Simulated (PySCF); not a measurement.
# C8H10O2: results and run times by method

C8H10O2 (SMILES CC(C)c1cocc1C=O) has 20 atoms, and is taken here as neutral and with spin multiplicity 1. A run at the PBE0/def2-SVP level (190 basis functions) needed 26 s in PySCF, on 1 thread of an Arm Neoverse N1.

Neighbour distances: C–O 1.21 to 1.35 Å, C–C 1.36 to 1.53 Å, C–H 1.07 to 1.11 Å. Single point, computed with PySCF 2.14.0 (with in-house routines). Settings: def2-SVP (190 functions); density fitting. PBE0 took 26 s on 1 thread of an Arm Neoverse N1. Result: energy −460.42946 hartree, HOMO–LUMO gap 5.68 eV, dipole 2.48 D.

The geometry is the same as above. NMR calculation, computed with PySCF 2.14.0 (with in-house routines). Settings: 6-31G* (160 functions); density fitting. KT2 took 68 s on 1 thread of an Arm Neoverse N1. Result: mean C shielding 103.3 ppm, mean H shielding 28.72 ppm, HOMO–LUMO gap 3.70 eV.

Each time is the wall time of a single run on a host shared with other jobs, which makes it rough. The results hold for the settings shown, and need not be converged.
